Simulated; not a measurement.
# Timings for C4H3BrClF: r²SCAN, CCSD(T) and more

C4H3BrClF (SMILES C=C=CC(F)(Cl)Br) has 10 atoms, and is taken here as neutral and with spin multiplicity 1. A run at the CCSD(T)/def2-SVP level (135 basis functions) needed 26 s, on 4 threads of an Arm Neoverse V1.

Neighbour distances include: C–Br 1.97 Å, C–Cl 1.78 Å, C–F 1.33 Å, C–C 1.30 to 1.49 Å. Single points, computed with an electronic-structure code. Hardware for each run: 4 threads of an Arm Neoverse V1.

| Method | Basis | Energy (hartree) | Correlation energy (hartree) | Wall time | Notes |
| --- | --- | --- | --- | --- | --- |
| MP2 | def2-TZVPP (287 functions) | −3285.94490 | −1.34295 | 9.3 s | 19 frozen orbitals |
| CCSD(T) | def2-SVP (135 functions) | −3284.97541 | −1.14787 | 26 s | 19 frozen orbitals |

No cost ratio is given, since the runs differ in settings.

Another geometry was used too. Neighbour distances include: C–Br 1.99 Å, C–Cl 1.79 Å, C–F 1.34 Å, C–C 1.29 to 1.49 Å. Single point, run with an electronic-structure code. Settings: def2-SVP (135 functions); no search from other starts. r²SCAN-D4 took 1.9 s on 4 threads of an Arm Neoverse V1. Result: energy −3287.53407 hartree.

The CCSD(T)/def2-SVP run was launched with `dft run input.yaml --threads 4 --pin off --max-ram 7830MiB --events-out events.jsonl --progress --plain --runs-dir runs`.

Times are wall-clock times, each measured once on a host shared with other jobs, which makes it rough. The times of the program are those of a development build of December 2026. Unless noted, its times include a search for a lower state from other starts. Results belong to these settings; their convergence is not shown here.
